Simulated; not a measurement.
# Timings for C7H8Cl2Pt: PBE, MP2 and more

C7H8Cl2Pt has 18 atoms, and is taken here as neutral and with spin multiplicity 3, which need not be its ground state. A run at the MP2/def2-SVP level (206 basis functions) finished in 14 s, on 4 threads of an Intel Xeon 6975P-C (Granite Rapids), building on an earlier run. Every run below took under five minutes.

Neighbour distances: Pt–Cl 2.31 to 2.37 Å, Pt–C 2.19 Å, C–C 1.36 to 1.56 Å, C–H 1.10 to 1.11 Å. Single points, computed with an electronic-structure code. Settings: unrestricted; no search from other starts; core potential; started from an earlier run. Each run used 4 threads of an Intel Xeon 6975P-C (Granite Rapids).
- PBE-D4 (def2-TZVP, 379 functions): 11 s; energy −1310.76020 hartree
- r²SCAN-D4 (def2-TZVP, 379 functions): 22 s; energy −1311.26132 hartree
- PBE0-D4 (def2-TZVP, 379 functions): 43 s; energy −1310.79485 hartree
- ωB97X-V (def2-TZVP, 379 functions): 2.8 min; energy −1311.15767 hartree
- B2PLYP (def2-TZVP, 379 functions; 17 frozen orbitals): 45 s; energy −1310.70012 hartree
- MP2 (def2-SVP, 206 functions; 17 frozen orbitals): 14 s; energy −1308.18162 hartree, correlation energy −1.58301 hartree

No ratio to PBE-D4/def2-TZVP is drawn for the higher levels, because of different settings or a start from an earlier run.

The MP2/def2-SVP run was launched with `dft run in.yaml --threads 4 --pin off --events-out ev --progress --plain --max-ram 9574MiB`.

Each time is the wall time of a single run on a shared host, where other jobs can slow it. The times of the program are those of a development build of December 2026. The results hold for the settings shown, and need not be converged.
